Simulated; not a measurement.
# How long does r²SCAN take for C5H5BrO?

C5H5BrO (SMILES O=C1CC2(Br)CC12) has 12 atoms, and is taken here as neutral and with spin multiplicity 1. A run at the r²SCAN-D4/def2-SVP level (141 basis functions) finished in 2.4 s, on 4 threads of an Arm Neoverse V1. Every run below took under ten seconds.

Neighbour distances: C–Br 1.91 Å, C–O 1.19 Å, C–C 1.48 to 1.53 Å, C–H 1.08 to 1.09 Å. Single points, run with an electronic-structure code. Each run used 4 threads of an Arm Neoverse V1.

| Method | Basis | Energy (hartree) | Wall time | Notes |
| --- | --- | --- | --- | --- |
| r²SCAN-D4 | def2-SVP (141 functions) | −2842.18831 | 2.4 s | no search from other starts |
| HF | STO-3G (53 functions) | −2808.37590 | 0.24 s |  |

No ratio is drawn from the two times, since the runs differ in settings.

The r²SCAN-D4/def2-SVP run was launched with `dft run input.yaml --threads 4 --pin off --max-ram 7830MiB --events-out events.jsonl --progress --plain --runs-dir runs`.

Each time is the wall time of a single run on a shared host, where other jobs can slow it. The program was a development build of December 2026, and later builds may differ in speed. Unless noted, its times include a search for a lower state from other starts. Results belong to these settings; their convergence is not shown here.
